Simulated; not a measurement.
How long does CCSD(T) take for C4Si4?

C4Si4 has 8 atoms, and is taken here with a charge of −1 and with spin multiplicity 2. A run at the CCSD(T)/def2-SVPD level (176 basis functions) finished in 54 s, on 4 threads of an AMD EPYC 9R45 (Zen 5), building on an earlier run. Every run below took under a minute.

Neighbour distances: Si–Si 2.30 Å, Si–C 1.69 to 1.74 Å, C–C 1.28 to 1.32 Å. Single points, computed with an electronic-structure code. Settings: unrestricted; no search from other starts; started from an earlier run. Hardware for each run: 4 threads of an AMD EPYC 9R45 (Zen 5).

Method      Basis                       Energy (hartree)  Correlation energy (hartree)  Wall time  Notes
PBE-D4      def2-TZVPD (320 functions)  −1309.56130       –                             3.6 s      also forces
r²SCAN-D4   def2-TZVPD (320 functions)  −1310.11691       –                             13 s
HSE06-D4    def2-TZVPD (320 functions)  −1309.59918       –                             29 s
PBE0-D4     def2-TZVPD (320 functions)  −1309.62919       –                             28 s
r²SCAN0-D4  def2-TZVPD (320 functions)  −1310.05211       –                             42 s
MP2         def2-TZVPD (320 functions)  −1307.97225       −0.90758                      11 s       24 frozen orbitals
CCSD(T)     def2-SVPD (176 functions)   −1307.44362       −0.94262                      54 s       24 frozen orbitals

No ratio to PBE-D4/def2-TZVPD is drawn for the higher levels, since the runs differ in settings. ⟨S²⟩ of the unrestricted determinant reaches 2.80, against 0.75 for a pure spin state. The T1 diagnostic reaches 0.079, so coupled cluster is less dependable here than usual.

The CCSD(T)/def2-SVPD run was launched with:
    dft run in.yaml --threads 4 --pin off --events-out ev --progress --plain --max-ram 4787MiB

Each time is the wall time of a single run on a shared host, where other jobs can slow it. The times of the program are those of a development build of December 2026. The results hold for the settings shown, and need not be converged.
